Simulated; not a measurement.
SiSbS3: results and run times by method

The system is a crystal of composition SiSbS3. A run at the r²SCAN level (10 atoms, 6×6×4 k mesh) needed 19 s, on 1 thread of an AMD EPYC 9R45 (Zen 5). Every run below took under a minute.

Cell: 10 atoms, space group P-3, edges of 6.492, 6.492 and 7.824 Å, angles of 90°, 90° and 120°, 28.56 Å³ per atom. Single points with forces and stress, computed with an electronic-structure code. Settings: no spin polarisation. Hardware for each run: 1 thread of an AMD EPYC 9R45 (Zen 5).

Method  Basis        k mesh  Gap (eV)  Pressure (GPa)  Largest force (eV/Å)  Wall time
PBE     PAW, 420 eV  3×3×2   1.45      0.0             0.005                 2.2 s
r²SCAN  PAW, 500 eV  6×6×4   1.53      −1.3            0.319                 19 s

No ratio is drawn from the two times, since the runs differ in settings.

The r²SCAN run was launched with:
    dft run input.yaml --threads 1 --pin off --max-ram 2560MiB --backend cpu --events-out ev --progress --plain --runs-dir out

Each time is the wall time of a single run on a shared host, where other jobs can slow it. The program was a development build of December 2026, and later builds may differ in speed. Gaps are read on the k mesh, which can miss the band edges. The results hold for the settings shown, and need not be converged.
